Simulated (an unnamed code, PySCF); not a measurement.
The cost of calculations on C6H6O3

C6H6O3 (SMILES COC(=O)c1ccco1) has 15 atoms, and is taken here as neutral and with spin multiplicity 1. A run at the CCSD(T)/def2-TZVPP level (363 basis functions) took 28 s in the unnamed code, on one NVIDIA H100 GPU and 2 threads of an AMD EPYC 7R13 (Zen 3).

Neighbour distances: C–O 1.21 to 1.42 Å, C–C 1.36 to 1.46 Å, C–H 1.08 to 1.09 Å. Single points, run with the unnamed code. Hardware for each run: one NVIDIA H100 GPU and 2 threads of an AMD EPYC 7R13 (Zen 3).

Method     Basis                       Energy (hartree)  Correlation energy (hartree)  HOMO–LUMO gap (eV)  Dipole (D)  Wall time  Notes
BLYP-D4    def2-TZVPP (363 functions)  −457.99478        –                             3.96                –           6.5 s
revPBE-D4  def2-TZVPP (363 functions)  −458.00119        –                             4.00                –           6.0 s
B97M-V     def2-TZVPP (363 functions)  −458.03433        –                             4.32                –           9.0 s
r²SCAN-D4  def2-TZVPP (363 functions)  −457.85256        –                             4.27                1.90        8.5 s      also forces
HSE06-D4   def2-TZVPP (363 functions)  −457.56221        –                             5.11                –           9.0 s
PBE0-D4    def2-TZVPP (363 functions)  −457.58554        –                             5.88                –           7.0 s
ωB97X-V    def2-TZVPP (363 functions)  −457.94692        –                             10.23               –           7.5 s
PBE-QIDH   def2-TZVPP (363 functions)  −457.49940        –                             –                   –           12 s       9 frozen orbitals
MP2        def2-QZVPP (693 functions)  −457.22950        −1.75722                      –                   –           11 s       9 frozen orbitals
RPA@PBE    def2-TZVPP (363 functions)  −457.89434        −2.54097                      –                   –           8.0 s      9 frozen orbitals
CCSD(T)    def2-TZVPP (363 functions)  −457.19208        −1.73964                      –                   –           28 s       9 frozen orbitals

No ratio to BLYP-D4/def2-TZVPP is drawn for the higher levels, because of different settings or a GPU on a shared host.

Neighbour distances: C–O 1.21 to 1.42 Å, C–C 1.36 to 1.46 Å, C–H 1.08 to 1.09 Å. NMR calculations, computed with PySCF 2.14.0 (with in-house routines). Settings: pcSseg-2 (408 functions); density fitting. Each run used 2 threads of an Intel Xeon at 2.5 GHz.

Method  Mean C shielding (ppm)  Mean H shielding (ppm)  HOMO–LUMO gap (eV)
KT3     62.4                    26.14                   3.99
B97-2   57.1                    26.10                   5.57

The CCSD(T)/def2-TZVPP run was launched with:
    dft run in.yaml --threads 2 --pin off --events-out ev --progress --plain --max-ram 32768MiB --backend cuda --devices 0, --max-vram 18GiB

Times are wall-clock times, each measured once on a shared host, where other jobs can slow it. Other jobs may have used the GPU too. The unnamed code was a development build of December 2026, and later builds may differ in speed. Unless noted, its times include a search for a lower state from other starts. Results belong to these settings; their convergence is not shown here.
